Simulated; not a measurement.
# CH4AlFO at 11 levels of theory: results, times and hardware

CH4AlFO has 8 atoms, and is taken here with a charge of +1 and with spin multiplicity 2. A run at the CCSD(T)/def2-SVP level (80 basis functions) needed 68 s, on 1 thread of an Arm Neoverse V1.

Neighbour distances include: Al–F 1.65 Å, Al–O 1.67 Å, C–O 1.40 Å, Al–H 1.56 Å. Single points, run with an electronic-structure code. Settings: def2-SVP (80 functions); unrestricted. Each run used 1 thread of an Arm Neoverse V1.

| Method | Energy (hartree) | Correlation energy (hartree) | Wall time | Notes |
| --- | --- | --- | --- | --- |
| PBE | −457.10946 | – | 38 s |  |
| SVWN5 | −454.87026 | – | 11 s |  |
| r²SCAN | −457.34453 | – | 63 s |  |
| HF | −455.91983 | – | 9.3 s |  |
| B3LYP | −457.49604 | – | 34 s |  |
| HSE06 | −457.11384 | – | 38 s |  |
| PBE0 | −457.12928 | – | 43 s |  |
| PBE-QIDH | −456.95074 | – | 35 s | 8 frozen orbitals |
| MP2 | −456.44695 | −0.52712 | 11 s | 8 frozen orbitals |
| RPA@PBE | −456.76423 | −0.93741 | 58 s | 8 frozen orbitals |
| CCSD(T) | −456.50073 | −0.58090 | 68 s | 8 frozen orbitals |

No ratio to PBE is drawn for the higher levels, because of different settings or searches for a lower state. MP2 gives 91 % of the correlation energy of CCSD(T).

The CCSD(T) run was launched with `dft run input.yaml --threads 1 --pin off --max-ram 2610MiB --events-out events.jsonl --progress --plain --runs-dir runs`.

Each time is the wall time of a single run on a shared host, where other jobs can slow it. The times of the program are those of a development build of December 2026. Unless noted, its times include a search for a lower state from other starts. The results hold for the settings shown, and need not be converged.
